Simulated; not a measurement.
Timings for CH2OSSi: PBE, CCSD(T) and more

CH2OSSi has 6 atoms, and is taken here as neutral and with spin multiplicity 1. A run at the CCSD(T)/def2-TZVPP level (174 basis functions) needed 30 s, on 2 threads of an AMD EPYC 7R43 (Zen 3). Every run below took under a minute.

Neighbour distances include: Si–S 2.40 Å, C–S 1.65 Å, Si–C 1.88 Å, C–O 1.31 Å. Single points, run with an electronic-structure code. Settings: def2-TZVPP (174 functions). Hardware for each run: 2 threads of an AMD EPYC 7R43 (Zen 3).

Method     Energy (hartree)  Correlation energy (hartree)  HOMO–LUMO gap (eV)  Wall time  Notes
PBE-D4     −801.79977        –                             –                   1.8 s
r²SCAN-D4  −802.11921        –                             –                   3.5 s
B3LYP-D4   −802.27488        –                             –                   2.6 s
PBE0-D4    −801.84843        –                             4.31                2.5 s
ωB97M-V    −802.15514        –                             –                   7.5 s
CCSD(T)    −801.09258        −0.73533                      –                   30 s       12 frozen orbitals

With matching settings and hardware, r²SCAN-D4 took about 1.9 times as long as PBE-D4, ωB97M-V about 4.2 times and CCSD(T) about 17 times.

The CCSD(T) run was launched with:
    dft run in.yaml --threads 2 --pin off --events-out ev --progress --plain --max-ram 4352MiB

Each time is the wall time of a single run on a host shared with other jobs, which makes it rough. The program was a development build of December 2026, and later builds may differ in speed. Unless noted, its times include a search for a lower state from other starts. The results hold for the settings shown, and need not be converged.
